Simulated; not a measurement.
# How long does PBE0 take for C2H3AlCl2?

C2H3AlCl2 has 8 atoms, and is taken here with a charge of −1 and with spin multiplicity 2. A run at the PBE0-D4/def2-TZVPD level (236 basis functions) needed 9.5 s, on 4 threads of an Arm Neoverse V2, building on an earlier run. Every run below took under a minute.

Neighbour distances: Al–Cl 2.09 to 2.10 Å, Al–C 1.92 Å, C–C 1.34 Å, C–H 1.10 Å. Single points, run with an electronic-structure code. Settings: def2-TZVPD (236 functions); unrestricted; no search from other starts; started from an earlier run. Each one ran with 4 threads of an Arm Neoverse V2.

| Method | Energy (hartree) | Wall time |
| --- | --- | --- |
| PBE-D4 | −1240.43202 | 6.0 s |
| r²SCAN-D4 | −1240.91429 | 13 s |
| PBE0-D4 | −1240.53519 | 9.5 s |

No ratio to PBE-D4 is drawn for r²SCAN-D4 or PBE0-D4, because of a start from an earlier run. The highest filled level lies above zero in at least one run, where the extra charge is then held only by the finite basis.

The PBE0-D4 run was launched with `dft run in.yaml --threads 4 --pin off --events-out ev --progress --plain --max-ram 3916MiB`.

Times are wall-clock times, each measured once on a shared host, where other jobs can slow it. The program was a development build of December 2026, and later builds may differ in speed. The results hold for the settings shown, and need not be converged.
